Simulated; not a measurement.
# Tl2SnCl6: results and run times by method

The system is a crystal of composition Tl2SnCl6. A relaxation of cell and atoms at the r²SCAN+rVV10 level (9 atoms, 6×6×6 k mesh) needed 82 s, on 4 threads of an Arm Neoverse V2.

Starting cell: 9 atoms, space group P-31m, edges of 7.200, 7.200 and 6.263 Å, angles of 90°, 90° and 120°, 31.24 Å³ per atom. Relaxation of cell and atoms, computed with an electronic-structure code. Settings: plane waves to 500 eV with PAW; a 6×6×6 k mesh; no spin polarisation. r²SCAN+rVV10 took 82 s on 4 threads of an Arm Neoverse V2. Result: relaxed volume 31.29 Å³/atom, gap 1.79 eV.

Starting cell: 9 atoms, space group P-31m, edges of 6.763, 6.763 and 6.346 Å, angles of 90°, 90° and 120°, 27.93 Å³ per atom. Relaxation of cell and atoms, run with an electronic-structure code. Settings: plane waves to 420 eV with PAW; a 6×6×4 k mesh; no spin polarisation. PBEsol took 35 s on 4 threads of an Arm Neoverse V2. Result: relaxed volume 31.24 Å³/atom, gap 1.25 eV.

The r²SCAN+rVV10 run was launched with `dft run input.yaml --threads 4 --pin off --max-ram 4608MiB --backend cpu --events-out ev --progress --plain --runs-dir out`.

Times are wall-clock times, each measured once on a host shared with other jobs, which makes it rough. The program was a development build of December 2026, and later builds may differ in speed. Gaps are read on the k mesh, which can miss the band edges. Results belong to these settings; their convergence is not shown here.
